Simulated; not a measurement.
# Si7O16: results and run times by method

The system is a supercell of composition Si7O16 with a charge of −3 per cell. A run at the HSE06 level (23 atoms, 1×1×1 shifted k mesh) took 90 s, on 8 threads of an Intel Xeon Platinum 8259CL (Cascade Lake), building on an earlier run. Every run below took under five minutes.

Cell: 23 atoms, edges of 8.726, 8.726 and 7.186 Å, angles of 65.7°, 65.7° and 48.6°, 15.93 Å³ per atom. Single points with forces, run with an electronic-structure code. Settings: a 1×1×1 shifted k mesh; spin-polarised; total moment held. Each one ran with 8 threads of an Intel Xeon Platinum 8259CL (Cascade Lake).

| Method | Basis | Gap (eV) | Largest force (eV/Å) | Net moment (μB) | Wall time | Notes |
| --- | --- | --- | --- | --- | --- | --- |
| PBE | PAW (an earlier set), 550 eV | 0.07 | 0.023 | 1.00 | 6.1 s |  |
| r²SCAN | PAW (an earlier set), 500 eV | 0.11 | 0.601 | 1.00 | 9.1 s |  |
| HSE06 | PAW (an earlier set), 420 eV | 0.53 | 1.059 | 1.00 | 90 s | started from an earlier run; also populations, field gradients and analysis of states |

No ratio to PBE is drawn for r²SCAN or HSE06, since the runs differ in settings. At one k point in this cell, the results of HSE06 may be off.

The HSE06 run was launched with `dft run input.yaml --threads 8 --pin off --max-ram 18841MiB --backend cpu --events-out ev --progress --plain --runs-dir out`.

Each time is the wall time of a single run on a host shared with other jobs, which makes it rough. The times of the program are those of a development build of December 2026. With spin, its times can include a search for a lower state. Gaps lie between the cell's highest filled and lowest empty level on the k mesh. The 1×1×1 mesh is coarse, and a denser one would cost more. Results belong to these settings; their convergence is not shown here.
